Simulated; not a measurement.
# C2H8InN at 2 levels of theory: results, times and hardware

C2H8InN (SMILES CN[CH2][InH2]) has 12 atoms, and is taken here as neutral and with spin multiplicity 1. A run at the r²SCAN-D4/def2-SVP level (108 basis functions) needed 1.2 s, on 2 threads of an Intel Xeon 6975P-C (Granite Rapids). Every run below took under ten seconds.

Neighbour distances include: In–C 2.33 Å, C–N 1.42 to 1.43 Å, In–H 1.78 to 1.79 Å, N–H 1.02 Å. Single points, computed with an electronic-structure code. Hardware for each run: 2 threads of an Intel Xeon 6975P-C (Granite Rapids).
- r²SCAN-D4 (def2-SVP, 108 functions; no search from other starts; core potential): 1.2 s; energy −325.72679 hartree, HOMO–LUMO gap 2.67 eV
- HF (STO-3G, 50 functions): 0.55 s; energy −5816.02472 hartree

No ratio is drawn from the two times, since the runs differ in settings.

The r²SCAN-D4/def2-SVP run was launched with `dft run input.yaml --threads 2 --pin off --max-ram 5220MiB --events-out events.jsonl --progress --plain --runs-dir runs`.

Times are wall-clock times, each measured once on a host shared with other jobs, which makes it rough. The program was a development build of December 2026, and later builds may differ in speed. Unless noted, its times include a search for a lower state from other starts. The results hold for the settings shown, and need not be converged.
